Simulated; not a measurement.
CH3GaN at 6 levels of theory: results, times and hardware

CH3GaN (SMILES [CH]=[N][GaH2]) has 6 atoms, and is taken here as neutral and with spin multiplicity 2. A run at the PBE0-D4/def2-TZVPP level (152 basis functions) took 1.5 s, on 4 threads of an Intel Xeon 6975P-C (Granite Rapids). Every run below took under ten seconds.

Neighbour distances: Ga–N 2.11 Å, C–N 1.28 Å, Ga–H 1.55 to 1.60 Å, C–H 1.05 Å. The geometry need not be a minimum. Single points with forces, computed with an electronic-structure code. Settings: def2-TZVPP (152 functions); unrestricted. Hardware for each run: 4 threads of an Intel Xeon 6975P-C (Granite Rapids).

Method     Energy (hartree)  Dipole (D)  Wall time
PBE-D4     −2019.02982       3.51        1.3 s
revPBE-D4  −2019.28497       3.55        1.4 s
B97M-V     −2019.05243       3.86        3.4 s
r²SCAN-D4  −2019.36670       3.88        2.2 s
PBE0-D4    −2019.05803       4.09        1.5 s
ωB97M-V    −2019.27891       4.79        3.6 s

No ratio to PBE-D4 is drawn for the higher levels, because of searches for a lower state.

The PBE0-D4 run was launched with:
    dft run in.yaml --threads 4 --pin off --events-out ev --progress --plain --max-ram 5222MiB

Times are wall-clock times, each measured once on a shared host, where other jobs can slow it. The times of the program are those of a development build of December 2026. Unless noted, its times include a search for a lower state from other starts. Results belong to these settings; their convergence is not shown here.
